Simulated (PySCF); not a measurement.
# C4H5Cl2NO at 2 levels of theory: results, times and hardware

C4H5Cl2NO (SMILES CNC(=O)C(Cl)=CCl) has 13 atoms, and is taken here as neutral and with spin multiplicity 1. An NMR calculation at the PBE0/pcSseg-1 level (175 basis functions) needed 28 s in PySCF, on 1 thread of an Arm Neoverse V2. Every run below took under five minutes.

Neighbour distances include: C–Cl 1.69 to 1.73 Å, C–O 1.21 Å, C–N 1.35 to 1.44 Å, C–C 1.34 to 1.50 Å. NMR calculations, computed with PySCF 2.14.0 (with in-house routines). Settings: density fitting.
- HSE06 (cc-pVDZ, 145 functions): 3.4 min on 1 thread of an Intel Xeon at 2.5 GHz; mean C shielding 87.1 ppm, mean H shielding 27.45 ppm, HOMO–LUMO gap 5.17 eV
- PBE0 (pcSseg-1, 175 functions; also field gradients and fields on a grid): 28 s on 1 thread of an Arm Neoverse V2; mean C shielding 70.9 ppm, mean H shielding 27.18 ppm, HOMO–LUMO gap 5.96 eV

No ratio is drawn from the two times, since the runs differ in hardware and settings. A busy host probably lengthened the run of HSE06/cc-pVDZ.

Each time is the wall time of a single run on a shared host, where other jobs can slow it. The results hold for the settings shown, and need not be converged.
